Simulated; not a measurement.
# How long does r²SCAN take for ZrSiO4?

The system is a crystal of composition ZrSiO4. A relaxation of cell and atoms at the r²SCAN level (12 atoms, 6×6×4 k mesh) finished in 4.4 min, on 2 threads of an Arm Neoverse V2. Every run below took under five minutes.

Starting cell: 12 atoms, space group P-4m2, edges of 4.545, 4.545 and 6.706 Å, angles of 90°, 11.54 Å³ per atom. Relaxation of cell and atoms, run with an electronic-structure code. Settings: plane waves to 500 eV with PAW; a 6×6×4 k mesh; no spin polarisation. r²SCAN took 4.4 min on 2 threads of an Arm Neoverse V2. Result: relaxed volume 10.34 Å³/atom, gap 3.01 eV.

Starting cell: 12 atoms, space group Pban, edges of 4.566, 4.566 and 7.418 Å, angles of 90°, 12.89 Å³ per atom. Relaxation of cell and atoms, run with an electronic-structure code. Further output: fields on a grid. Settings: plane waves to 420 eV with PAW; a 6×6×4 k mesh; no spin polarisation. PBE took 4.0 min on 2 threads of an Intel Xeon Platinum 8375C (Ice Lake). Result: relaxed volume 9.95 Å³/atom, gap 3.34 eV.

The r²SCAN run was launched with `dft run input.yaml --threads 2 --pin off --max-ram 5120MiB --backend cpu --events-out ev --progress --plain --runs-dir out`.

Times are wall-clock times, each measured once on a shared host, where other jobs can slow it. The program was a development build of December 2026, and later builds may differ in speed. Gaps are read on the k mesh, which can miss the band edges. Results belong to these settings; their convergence is not shown here.
